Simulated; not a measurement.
CH4BFGe: results and run times by method

CH4BFGe (SMILES FB[CH2][GeH]) has 8 atoms, and is taken here as neutral and with spin multiplicity 1. A run at the CCSD(T)/def2-TZVP level (165 basis functions) finished in 58 s, on 2 threads of an Arm Neoverse V2. Every run below took under a minute.

Neighbour distances include: Ge–C 2.01 Å, B–F 1.34 Å, B–C 1.54 Å, Ge–H 1.61 Å. Single points, computed with an electronic-structure code. Each one ran with 2 threads of an Arm Neoverse V2.

Method   Basis                       Energy (hartree)  Correlation energy (hartree)  HOMO–LUMO gap (eV)  Dipole (D)  Wall time  Notes
PBE0     def2-TZVPD (204 functions)  −2241.84976       –                             3.92                1.96        6.0 s      also forces
CCSD(T)  def2-TZVP (165 functions)   −2240.57607       −0.79947                      –                   –           58 s       12 frozen orbitals

No cost ratio is given, since the runs differ in settings.

Another geometry was used too. Neighbour distances include: Ge–C 2.06 Å, B–F 1.34 Å, B–C 1.54 Å, Ge–H 1.63 Å. Single point, run with an electronic-structure code. Settings: def2-SVP (94 functions); no search from other starts. r²SCAN-D4 took 1.4 s on 2 threads of an Arm Neoverse V2. Result: energy −2241.74073 hartree.

The CCSD(T)/def2-TZVP run was launched with:
    dft run input.yaml --threads 2 --pin off --max-ram 4350MiB --events-out events.jsonl --progress --plain --runs-dir runs

Each time is the wall time of a single run on a shared host, where other jobs can slow it. The program was a development build of December 2026, and later builds may differ in speed. Unless noted, its times include a search for a lower state from other starts. Results belong to these settings; their convergence is not shown here.
